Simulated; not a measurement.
The cost of calculations on CaSiOCl

CaSiOCl has 4 atoms, and is taken here as neutral and with spin multiplicity 2. A run at the r²SCAN-D4/def2-SVP level (74 basis functions) needed 20 s, on 1 thread of an AMD EPYC (Zen 3). Every run below took under a minute.

Neighbour distances: Ca–Cl 3.14 Å, Ca–Si 2.73 Å, Ca–O 2.01 Å, O–Cl 1.66 Å. Single points, run with an electronic-structure code. Settings: unrestricted. Hardware for each run: 1 thread of an AMD EPYC (Zen 3).

Method     Basis                    Energy (hartree)  Wall time  Notes
r²SCAN-D4  def2-SVP (74 functions)  −1501.88229       20 s       no search from other starts
HF         STO-3G (36 functions)    −1483.82318       15 s

No cost ratio is given, since the runs differ in settings. ⟨S²⟩ of the unrestricted determinant reaches 1.50, against 0.75 for a pure spin state. A busy host probably lengthened the run of HF/STO-3G.

The r²SCAN-D4/def2-SVP run was launched with:
    dft run input.yaml --threads 1 --pin off --max-ram 2610MiB --events-out events.jsonl --progress --plain --runs-dir runs

Times are wall-clock times, each measured once on a shared host, where other jobs can slow it. The times of the program are those of a development build of December 2026. Unless noted, its times include a search for a lower state from other starts. Results belong to these settings; their convergence is not shown here.
